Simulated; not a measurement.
# How long does HSE06 take for CsO4Cl?

The system is a crystal of composition CsO4Cl. A run at the HSE06 level (6 atoms, 4×4×4 k mesh) needed 12 min, on 1 thread of an Arm Neoverse V2.

Cell: 6 atoms, space group I-42m, edges of 5.815 Å, angles of 117.2°, 117.2° and 94.9°, 24.06 Å³ per atom. Single points, run with an electronic-structure code. Settings: no spin polarisation. Each run used 1 thread of an Arm Neoverse V2.
- PBE (plane waves to 420 eV with PAW; 6×6×6 mesh; started from an earlier run; also bands on a path): 22 s; gap 5.36 eV
- r²SCAN (plane waves to 500 eV with PAW; 6×6×6 mesh; also forces and stress): 18 s; gap 6.09 eV, pressure −2.3 GPa, largest force 0.812 eV/Å
- HSE06 (plane waves to 420 eV with PAW; 4×4×4 mesh; also forces, stress, bands on a path, DOS, populations and fields on a grid): 12 min; gap 7.15 eV, pressure −3.2 GPa, largest force 1.431 eV/Å

No ratio to PBE is drawn for r²SCAN or HSE06, since the runs differ in settings. The forces show that the atoms are well away from equilibrium.

The HSE06 run was launched with `dft run input.yaml --threads 1 --pin off --max-ram 2560MiB --backend cpu --events-out ev --progress --plain --runs-dir out`.

Each time is the wall time of a single run on a host shared with other jobs, which makes it rough. The program was a development build of December 2026, and later builds may differ in speed. Gaps are read on the k mesh, which can miss the band edges. Results belong to these settings; their convergence is not shown here.
